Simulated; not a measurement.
# How long does CCSD(T) take for CH6AlBOSi?

CH6AlBOSi (SMILES C[SiH2][B]1[O][AlH]1) has 11 atoms, and is taken here as neutral and with spin multiplicity 1. A run at the CCSD(T)/def2-TZVPP level (261 basis functions) needed 3.1 min, on 4 threads of an Arm Neoverse N1. Every run below took under five minutes.

Neighbour distances include: Al–O 1.84 Å, Si–C 1.87 Å, B–Si 2.01 Å, Al–B 2.04 Å. Single points, run with an electronic-structure code. Each one ran with 4 threads of an Arm Neoverse N1.

| Method | Basis | Energy (hartree) | Correlation energy (hartree) | HOMO–LUMO gap (eV) | Dipole (D) | Wall time | Notes |
| --- | --- | --- | --- | --- | --- | --- | --- |
| PBE-D4 | def2-TZVPP (261 functions) | −673.34648 | – | 2.34 | 1.38 | 4.4 s | also forces |
| r²SCAN-D4 | def2-TZVPP (261 functions) | −673.67459 | – | 2.65 | 1.41 | 8.5 s | also forces |
| B3LYP-D4 | def2-TZVPP (261 functions) | −673.87286 | – | 3.77 | 1.55 | 8.5 s | also forces |
| PBE0-D4 | def2-TZVPP (261 functions) | −673.40628 | – | 4.10 | – | 4.8 s |  |
| ωB97X-V | def2-TZVPP (261 functions) | −673.67294 | – | 8.15 | – | 14 s |  |
| B2PLYP | def2-TZVPP (261 functions) | −673.45352 | – | – | – | 9.5 s | 13 frozen orbitals |
| MP2 | def2-QZVPP (491 functions) | −672.62550 | −0.75442 | – | – | 39 s | 13 frozen orbitals |
| CCSD(T) | def2-TZVPP (261 functions) | −672.63275 | −0.78445 | – | – | 3.1 min | 13 frozen orbitals |

On like hardware and at like settings, r²SCAN-D4/def2-TZVPP took about 2.0 times as long as PBE-D4/def2-TZVPP, and B3LYP-D4/def2-TZVPP about 2.0 times. No ratio to PBE-D4/def2-TZVPP is drawn for the other higher levels, since the runs differ in settings.

The CCSD(T)/def2-TZVPP run was launched with `dft run in.yaml --threads 4 --pin off --events-out ev --progress --plain --max-ram 10444MiB`.

Each time is the wall time of a single run on a host shared with other jobs, which makes it rough. The program was a development build of December 2026, and later builds may differ in speed. Unless noted, its times include a search for a lower state from other starts. The results hold for the settings shown, and need not be converged.
